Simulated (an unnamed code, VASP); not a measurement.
# K2TeCl6: results and run times by method

The system is a crystal of composition K2TeCl6. A relaxation of cell and atoms at the r²SCAN+rVV10 level (9 atoms, 6×6×4 k mesh) needed 3.3 h in VASP, with 1 MPI rank on an Intel Xeon.

Starting cell: 9 atoms, space group P-31m, edges of 7.381, 7.381 and 6.128 Å, angles of 90°, 90° and 120°, 32.13 Å³ per atom. Relaxation of cell and atoms, computed with VASP 6.6.1. Settings: plane waves to 550 eV with PAW (Cl, K_sv, Te); a 6×6×4 k mesh; no spin polarisation. r²SCAN+rVV10 took 3.3 h with 1 MPI rank on an Intel Xeon. Result: relaxed volume 31.60 Å³/atom, gap 3.26 eV.

The time of r²SCAN+rVV10 includes a first relaxation with PBE, which took 37 min.

Starting cell: 9 atoms, space group P-31m, edges of 6.850, 6.850 and 6.428 Å, angles of 90°, 90° and 120°, 29.02 Å³ per atom. Relaxation of cell and atoms, computed with the unnamed code. Settings: plane waves to 420 eV with PAW; a 6×6×4 k mesh; no spin polarisation; PBEsol. Result: relaxed volume 32.13 Å³/atom, gap 3.00 eV.

Each step of the r²SCAN+rVV10 run was launched with `mpirun -np 1 vasp_std > vasp.out`.

Each time is the wall time of a single run on a shared host, where other jobs can slow it. The unnamed code was a development build of December 2026. Gaps are read on the k mesh, which can miss the band edges. Results belong to these settings; their convergence is not shown here.
